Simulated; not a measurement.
# Timings for BSiH2OClF2: PBE and B3LYP

BSiH2OClF2 (SMILES OB[Si](F)(F)Cl) has 8 atoms, and is taken here as neutral and with spin multiplicity 1. A geometry optimisation at the B3LYP-D4/def2-SVP level (102 basis functions) took 1.7 min, on 2 threads of an Arm Neoverse V1.

Neighbour distances at the start include: Si–Cl 2.08 Å, Si–F 1.66 to 1.70 Å, B–Si 1.96 Å, B–O 1.52 Å. Geometry optimisations, computed with an electronic-structure code.

| Method | Basis | Energy (hartree) | Dipole (D) | Wall time | Hardware |
| --- | --- | --- | --- | --- | --- |
| PBE-D4 | STO-3G (40 functions) | −1037.50405 | 4.79 | 33 s | 1 thread, AMD EPYC 9R45 (Zen 5) |
| B3LYP-D4 | def2-SVP (102 functions) | −1050.44272 | 4.00 | 1.7 min | 2 threads, Arm Neoverse V1 |

No cost ratio is given, since the runs differ in hardware and settings.

The B3LYP-D4/def2-SVP run was launched with `dft run input.yaml --threads 2 --pin off --max-ram 3072MiB --backend cpu --events-out ev --progress --plain --runs-dir out`.

Times are wall-clock times, each measured once on a host shared with other jobs, which makes it rough. The times of the program are those of a development build of December 2026. Unless noted, its times include a search for a lower state from other starts. The results hold for the settings shown, and need not be converged.
